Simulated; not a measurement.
# SrTe: results and run times by method

The system is a crystal of composition SrTe. A relaxation of cell and atoms at the r²SCAN+rVV10 level (4 atoms, 8×8×8 k mesh) took 7.4 min, on 2 threads of an Arm Neoverse V1.

Starting cell: 4 atoms, space group I4/mmm, edges of 10.997 Å, angles of 155.9°, 155.9° and 34.3°, 55.37 Å³ per atom. Relaxation of cell and atoms, run with an electronic-structure code. Settings: plane waves to 500 eV with PAW; an 8×8×8 k mesh; no spin polarisation. r²SCAN+rVV10 took 7.4 min on 2 threads of an Arm Neoverse V1. Result: relaxed volume 45.14 Å³/atom, gap 2.33 eV.

Starting cell: 4 atoms, space group I4/mmm, edges of 7.741 Å, angles of 145.1°, 145.1° and 50.2°, 37.79 Å³ per atom. Relaxation of cell and atoms, run with an electronic-structure code. Further output: fields on a grid. Settings: plane waves to 420 eV with PAW; a 6×6×6 k mesh; no spin polarisation. PBEsol took 3.0 min on 2 threads of an Arm Neoverse V1. Result: relaxed volume 55.37 Å³/atom, gap 1.87 eV.

The r²SCAN+rVV10 run was launched with `dft run input.yaml --threads 2 --pin off --max-ram 2211MiB --backend cpu --events-out ev --progress --plain --runs-dir out`.

Times are wall-clock times, each measured once on a shared host, where other jobs can slow it. The program was a development build of December 2026, and later builds may differ in speed. Gaps are read on the k mesh, which can miss the band edges. Results belong to these settings; their convergence is not shown here.
